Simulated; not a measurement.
# Timings for CH7Al2N: LDA, CCSD(T) and more

CH7Al2N (SMILES [CH3][AlH][NH][AlH2]) has 11 atoms, and is taken here as neutral and with spin multiplicity 1. A run at the CCSD(T)/def2-TZVPP level (244 basis functions) finished in 8.9 min, on 2 threads of an Arm Neoverse V1. Every run below took under ten minutes.

Neighbour distances include: Al–N 1.78 to 1.79 Å, Al–C 1.95 Å, Al–H 1.58 to 1.59 Å, N–H 1.01 Å. Single points, computed with an electronic-structure code. Each run used 2 threads of an Arm Neoverse V1.

| Method | Basis | Energy (hartree) | Correlation energy (hartree) | HOMO–LUMO gap (eV) | Dipole (D) | Wall time | Notes |
| --- | --- | --- | --- | --- | --- | --- | --- |
| LDA | def2-TZVPP (244 functions) | −579.06381 | – | 4.81 | – | 2.1 s |  |
| revPBE-D4 | def2-TZVPP (244 functions) | −581.92057 | – | 5.03 | – | 3.4 s |  |
| B97M-V | def2-TZVPP (244 functions) | −581.92966 | – | 5.43 | – | 16 s |  |
| r²SCAN-D4 | def2-TZVPP (244 functions) | −581.93141 | – | 5.60 | 0.31 | 8.5 s | also forces |
| HSE06-D4 | def2-TZVPP (244 functions) | −581.67877 | – | 6.23 | – | 4.9 s |  |
| PBE0-D4 | def2-TZVPP (244 functions) | −581.69730 | – | 7.00 | – | 4.8 s |  |
| ωB97X-V | def2-TZVPP (244 functions) | −581.93405 | – | 11.29 | – | 14 s |  |
| PBE-QIDH | def2-TZVPP (244 functions) | −581.50512 | – | – | – | 8.5 s | 12 frozen orbitals |
| MP2 | def2-QZVPP (464 functions) | −580.96363 | −0.59422 | – | – | 35 s | 12 frozen orbitals |
| RPA@PBE | def2-TZVPP (244 functions) | −581.28529 | −0.98309 | – | – | 12 s | 12 frozen orbitals |
| CCSD(T) | def2-TZVPP (244 functions) | −580.97252 | −0.62264 | – | – | 8.9 min | 12 frozen orbitals |

At the same numerical settings on the same kind of machine, PBE-QIDH/def2-TZVPP took about 4.0 times as long as LDA/def2-TZVPP, RPA@PBE/def2-TZVPP about 5.7 times and CCSD(T)/def2-TZVPP about 250 times. No ratio to LDA/def2-TZVPP is drawn for r²SCAN-D4/def2-TZVPP or MP2/def2-QZVPP, since the runs differ in settings.

The CCSD(T)/def2-TZVPP run was launched with `dft run in.yaml --threads 2 --pin off --events-out ev --progress --plain --max-ram 4352MiB`.

Each time is the wall time of a single run on a shared host, where other jobs can slow it. The times of the program are those of a development build of December 2026. Unless noted, its times include a search for a lower state from other starts. The results hold for the settings shown, and need not be converged.
